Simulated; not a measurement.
# What PBE and r²SCAN cost for Zn2SbO4

The system is a crystal of composition Zn2SbO4. A run at the r²SCAN level (14 atoms, 6×4×10 k mesh) needed 5.3 min, on 1 thread of an Intel Xeon Platinum 8488C (Sapphire Rapids).

Cell: 14 atoms, space group Pbam, edges of 5.258, 9.860 and 3.406 Å, angles of 90°, 12.61 Å³ per atom. Single points with forces, stress, bands on a path, DOS and populations, computed with an electronic-structure code. Settings: a 6×4×10 k mesh; no spin polarisation. Each one ran with 1 thread of an Intel Xeon Platinum 8488C (Sapphire Rapids).

| Method | Basis | Gap (eV) | Pressure (GPa) | Largest force (eV/Å) | Wall time | Notes |
| --- | --- | --- | --- | --- | --- | --- |
| PBE | PAW, 420 eV | none | 0.0 | 0.002 | 4.3 min | also fields on a grid |
| r²SCAN | PAW, 500 eV | none | −5.9 | 0.097 | 5.3 min |  |

No ratio is drawn from the two times, since the runs differ in settings.

The r²SCAN run was launched with `dft run input.yaml --threads 1 --pin off --max-ram 2560MiB --backend cpu --events-out ev --progress --plain --runs-dir out`.

Each time is the wall time of a single run on a shared host, where other jobs can slow it. The times of the program are those of a development build of December 2026. Results belong to these settings; their convergence is not shown here.
